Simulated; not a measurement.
# GaAlSiH3OCl: results and run times by method

GaAlSiH3OCl has 8 atoms, and is taken here as neutral and with spin multiplicity 1. A run at the r²SCAN-D4/def2-SVP level (115 basis functions) finished in 3.3 s, on 2 threads of an AMD EPYC 7R43 (Zen 3). Every run below took under ten seconds.

Neighbour distances include: Ga–Cl 2.61 Å, Ga–O 2.09 Å, Si–Cl 2.21 Å, Al–Si 2.44 Å. Single points, computed with an electronic-structure code. Each run used 2 threads of an AMD EPYC 7R43 (Zen 3).
- r²SCAN-D4 (def2-SVP, 115 functions; no search from other starts): 3.3 s; energy −2993.36830 hartree, HOMO–LUMO gap 3.43 eV
- HF (STO-3G, 53 functions): 1.8 s; energy −2955.72962 hartree

No cost ratio is given, since the runs differ in settings.

The r²SCAN-D4/def2-SVP run was launched with `dft run input.yaml --threads 2 --pin off --max-ram 4350MiB --events-out events.jsonl --progress --plain --runs-dir runs`.

Each time is the wall time of a single run on a host shared with other jobs, which makes it rough. The times of the program are those of a development build of December 2026. Unless noted, its times include a search for a lower state from other starts. The results hold for the settings shown, and need not be converged.
